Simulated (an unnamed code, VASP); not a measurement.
The cost of calculations on Al22

The system is an interface cell of composition Al22. A relaxation of the atoms and part of the cell at the r²SCAN+rVV10 level (22 atoms, 14×6×5 k mesh) finished in 6.9 min in the unnamed code, on 4 threads of an Intel Xeon Platinum 8375C (Ice Lake).

Starting cell: 22 atoms, edges of 2.819, 8.456 and 14.906 Å, angles of 90°. Relaxation of the atoms and part of the cell, computed with the unnamed code. Further output: fields on a grid. Settings: plane waves to 500 eV with PAW (an earlier set); a 14×6×5 k mesh; no spin polarisation. r²SCAN+rVV10 took 6.9 min on 4 threads of an Intel Xeon Platinum 8375C (Ice Lake). Result: no gap.

Another structure of this composition: 22 atoms, edges of 2.857, 8.572 and 16.646 Å, angles of 90°. Single point with forces and stress, run with VASP 6.6.1. Settings: plane waves to 400 eV with PAW (Al); a 12×4×4 k mesh; no spin polarisation; PBE. Result: no gap.

The r²SCAN+rVV10 run was launched with:
    dft run input.yaml --threads 4 --pin off --max-ram 12288MiB --backend cpu --events-out ev --progress --plain --runs-dir out

Each time is the wall time of a single run on a shared host, where other jobs can slow it. The unnamed code was a development build of December 2026, and later builds may differ in speed. Results belong to these settings; their convergence is not shown here.
